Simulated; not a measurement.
# Timings for Re2O6: PBE, RPA@PBE and more

Re2O6 has 8 atoms, and is taken here with a charge of −1 and with spin multiplicity 2. A run at the RPA@PBE/def2-TZVPD level (326 basis functions) needed 28 s, on 4 threads of an Arm Neoverse V2, building on an earlier run.

Neighbour distances: Re–Re 2.59 Å, Re–O 1.73 to 1.96 Å, O–O 1.32 Å. Single points, run with an electronic-structure code. Settings: def2-TZVPD (326 functions); unrestricted; no search from other starts; core potential; started from an earlier run. Each one ran with 4 threads of an Arm Neoverse V2.
- PBE-D4 (also forces): 11 s; energy −608.04086 hartree
- r²SCAN-D4: 22 s; energy −608.22359 hartree
- B3LYP-D4: 69 s; energy −608.37670 hartree
- PBE0-D4: 72 s; energy −607.80886 hartree
- MP2 (6 frozen orbitals): 27 s; energy −606.76978 hartree, correlation energy −2.34443 hartree
- RPA@PBE (6 frozen orbitals): 28 s; energy −607.61764 hartree, correlation energy −3.44617 hartree

No ratio to PBE-D4 is drawn for the higher levels, since the runs differ in settings. ⟨S²⟩ of the unrestricted determinant reaches 2.11, against 0.75 for a pure spin state.

The RPA@PBE run was launched with `dft run in.yaml --threads 4 --pin off --events-out ev --progress --plain --max-ram 4787MiB`.

Each time is the wall time of a single run on a shared host, where other jobs can slow it. The program was a development build of December 2026, and later builds may differ in speed. Results belong to these settings; their convergence is not shown here.
